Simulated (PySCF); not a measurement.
# The cost of calculations on C3H6OS

C3H6OS (SMILES O=S1CCC1) has 11 atoms, and is taken here as neutral and with spin multiplicity 1. An NMR calculation at the PBE0/pcSseg-1 level (122 basis functions) finished in 7.4 s in PySCF, on 1 thread of an Arm Neoverse V1.

Neighbour distances: S–O 1.46 Å, C–S 1.87 Å, C–C 1.53 Å, C–H 1.09 Å. NMR calculations, run with PySCF 2.14.0 (with in-house routines). Settings: pcSseg-1 (122 functions); density fitting. Each one ran with 1 thread of an Arm Neoverse V1.
- KT2: 13 s; mean C shielding 141.4 ppm, mean H shielding 28.76 ppm, HOMO–LUMO gap 4.63 eV
- PBE0: 7.4 s; mean C shielding 143.5 ppm, mean H shielding 28.85 ppm, HOMO–LUMO gap 6.92 eV

On like hardware and at like settings, PBE0 took about 0.57 times as long as KT2. A ratio under one can come from fewer iterations or a quieter host.

Times are wall-clock times, each measured once on a shared host, where other jobs can slow it. Results belong to these settings; their convergence is not shown here.
